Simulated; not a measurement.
# What r²SCAN and PBE0 cost for GeN2H5F

GeN2H5F (SMILES [NH2][GeH]([NH2])[F]) has 9 atoms, and is taken here as neutral and with spin multiplicity 3, which need not be its ground state. A run at the PBE0/def2-TZVPD level (213 basis functions) needed 68 s, on 1 thread of an Intel Xeon at 2.5 GHz (Skylake/Cascade Lake). Every run below took under five minutes.

Neighbour distances: Ge–F 1.79 Å, Ge–N 1.83 Å, Ge–H 1.53 Å, N–H 1.02 Å. Single point, computed with an electronic-structure code. Settings: def2-TZVPD (213 functions); unrestricted. PBE0 took 68 s on 1 thread of an Intel Xeon at 2.5 GHz (Skylake/Cascade Lake). Result: energy −2288.82081 hartree.

Another geometry was used too. Neighbour distances: Ge–F 1.74 Å, Ge–N 1.81 Å, Ge–H 1.49 Å, N–H 1.01 Å. Single point, computed with an electronic-structure code. Settings: def2-SVP (99 functions); unrestricted; no search from other starts. r²SCAN-D4 took 12 s on 1 thread of an Intel Xeon at 2.5 GHz (Skylake/Cascade Lake). Result: energy −2288.67604 hartree.

The PBE0/def2-TZVPD run was launched with `dft run input.yaml --threads 1 --pin off --max-ram 2610MiB --events-out events.jsonl --progress --plain --runs-dir runs`.

Times are wall-clock times, each measured once on a host shared with other jobs, which makes it rough. The program was a development build of December 2026, and later builds may differ in speed. Unless noted, its times include a search for a lower state from other starts. Results belong to these settings; their convergence is not shown here.
